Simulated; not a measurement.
# How long does r²SCAN take for C4H6BFSi?

C4H6BFSi (SMILES BC1=C[SiH2]C(F)=C1) has 13 atoms, and is taken here as neutral and with spin multiplicity 1. A run at the r²SCAN-D4/def2-SVP level (132 basis functions) finished in 12 s, on 2 threads of an Intel Xeon at 2.5 GHz (Skylake/Cascade Lake). Every run below took under a minute.

Neighbour distances include: Si–C 1.89 to 1.90 Å, C–F 1.35 Å, C–C 1.34 to 1.47 Å, B–C 1.55 Å. Single points, computed with an electronic-structure code. Hardware for each run: 2 threads of an Intel Xeon at 2.5 GHz (Skylake/Cascade Lake).
- r²SCAN-D4 (def2-SVP, 132 functions; no search from other starts): 12 s; energy −569.66043 hartree, HOMO–LUMO gap 2.54 eV
- HF (STO-3G, 45 functions): 2.5 s; energy −561.07057 hartree

No ratio is drawn from the two times, since the runs differ in settings. A busy host probably lengthened the run of HF/STO-3G.

The r²SCAN-D4/def2-SVP run was launched with `dft run input.yaml --threads 2 --pin off --max-ram 5220MiB --events-out events.jsonl --progress --plain --runs-dir runs`.

Times are wall-clock times, each measured once on a shared host, where other jobs can slow it. The times of the program are those of a development build of December 2026. Unless noted, its times include a search for a lower state from other starts. Results belong to these settings; their convergence is not shown here.
